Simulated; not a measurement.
# SnS at 3 levels of theory: results, times and hardware

The system is a crystal of composition SnS. A relaxation of cell and atoms at the HSE06 level (2 atoms, 4×4×4 k mesh) took 3.7 min, on 2 threads of an Arm Neoverse V2. Every run below took under five minutes.

Starting cell: 2 atoms, space group Amm2, edges of 3.799, 3.990 and 3.990 Å, angles of 56.8°, 90° and 90°, 25.31 Å³ per atom. Relaxations of cell and atoms, run with an electronic-structure code. Settings: plane waves to 420 eV with PAW; no spin polarisation.

| Method | k mesh | Relaxed volume (Å³/atom) | Gap (eV) | Wall time | Hardware | Notes |
| --- | --- | --- | --- | --- | --- | --- |
| PBE | 4×6×6 | 31.98 | none | 23 s | 1 thread, Intel Xeon Platinum 8581C (Emerald Rapids) |  |
| HSE06 | 4×4×4 | 31.74 | none | 3.7 min | 2 threads, Arm Neoverse V2 |  |
| PBEsol0 | 4×4×4 | 28.40 | none | 2.3 min | 1 × NVIDIA H100 + 2 threads, AMD EPYC 7R13 (Zen 3) | also fields on a grid |

No ratio to PBE is drawn for HSE06 or PBEsol0, since the runs differ in hardware and settings.

The HSE06 run was launched with `dft run input.yaml --threads 2 --pin off --max-ram 5632MiB --backend cpu --events-out ev --progress --plain --runs-dir out`.

Times are wall-clock times, each measured once on a host shared with other jobs, which makes it rough. Other jobs may have used the GPU too. The program was a development build of December 2026, and later builds may differ in speed. The 4×4×4 mesh is coarse, and a denser one would cost more. The results hold for the settings shown, and need not be converged.
